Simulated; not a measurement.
What LDA and CCSD(T) cost for GeSiH5S

GeSiH5S (SMILES [SiH2][S][GeH3]) has 8 atoms, and is taken here as neutral and with spin multiplicity 2. A run at the CCSD(T)/def2-TZVPP level (202 basis functions) needed 57 s, on 4 threads of an AMD EPYC 9R45 (Zen 5).

Neighbour distances: Ge–S 2.23 Å, Si–S 2.12 Å, Ge–H 1.53 to 1.54 Å, Si–H 1.49 Å. Single points, run with an electronic-structure code. Settings: unrestricted. Each run used 4 threads of an AMD EPYC 9R45 (Zen 5).

Method     Basis                       Energy (hartree)  Correlation energy (hartree)  Dipole (D)  Wall time  Notes
LDA        def2-TZVPP (202 functions)  −2761.96821       –                             –           0.60 s
BLYP-D4    def2-TZVPP (202 functions)  −2767.75922       –                             –           0.95 s
B97M-V     def2-TZVPP (202 functions)  −2767.14439       –                             –           3.4 s
r²SCAN-D4  def2-TZVPP (202 functions)  −2767.64515       –                             1.23        2.1 s      also forces
HSE06-D4   def2-TZVPP (202 functions)  −2767.17152       –                             –           1.6 s
PBE0-D4    def2-TZVPP (202 functions)  −2767.18585       –                             –           1.5 s
ωB97X-V    def2-TZVPP (202 functions)  −2767.40512       –                             –           3.8 s
PBE-QIDH   def2-TZVPP (202 functions)  −2766.68012       –                             –           1.9 s      19 frozen orbitals
MP2        def2-QZVPP (379 functions)  −2765.66288       −0.83209                      –           7.5 s      19 frozen orbitals
RPA@PBE    def2-TZVPP (202 functions)  −2765.66489       −0.95880                      –           1.5 s      19 frozen orbitals
CCSD(T)    def2-TZVPP (202 functions)  −2765.38112       −0.61278                      –           57 s       19 frozen orbitals

No ratio to LDA/def2-TZVPP is drawn for the higher levels, because of different settings or searches for a lower state.

The CCSD(T)/def2-TZVPP run was launched with:
    dft run in.yaml --threads 4 --pin off --events-out ev --progress --plain --max-ram 10444MiB

Each time is the wall time of a single run on a shared host, where other jobs can slow it. The program was a development build of December 2026, and later builds may differ in speed. Unless noted, its times include a search for a lower state from other starts. The results hold for the settings shown, and need not be converged.
